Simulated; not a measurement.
# How long does HSE06 take for VCd15Se16?

The system is a supercell of composition VCd15Se16 with a charge of +3 per cell. A run at the HSE06 level (32 atoms, 1×1×1 shifted k mesh) finished in 65 s, on one NVIDIA H100 GPU and 2 threads of an AMD EPYC 7R13 (Zen 3), building on an earlier run.

Cell: 32 atoms, edges of 8.680, 8.680 and 14.156 Å, angles of 90°, 90° and 120°, 28.87 Å³ per atom. Single points with forces, run with an electronic-structure code. Settings: a 1×1×1 shifted k mesh; spin-polarised; total moment held. Hardware for each run: one NVIDIA H100 GPU and 2 threads of an AMD EPYC 7R13 (Zen 3).

| Method | Basis | Gap (eV) | Largest force (eV/Å) | Net moment (μB) | Wall time | Notes |
| --- | --- | --- | --- | --- | --- | --- |
| PBE | PAW (an earlier set), 550 eV | none | 0.021 | 2.00 | 3.8 s |  |
| r²SCAN | PAW (an earlier set), 500 eV | none | 0.053 | 2.00 | 8.5 s |  |
| HSE06 | PAW (an earlier set), 420 eV | – | 0.126 | – | 65 s | started from an earlier run; also populations, field gradients and analysis of states |

No ratio to PBE is drawn for r²SCAN or HSE06, since the runs differ in settings. At one k point in this cell, the results of HSE06 may be off.

Times are wall-clock times, each measured once on a shared host, where other jobs can slow it. Other jobs may have used the GPU too. The times of the program are those of a development build of December 2026. With spin, its times can include a search for a lower state. The 1×1×1 mesh is coarse, and a denser one would cost more. Some runs may not have reached the lowest state. The results hold for the settings shown, and need not be converged.
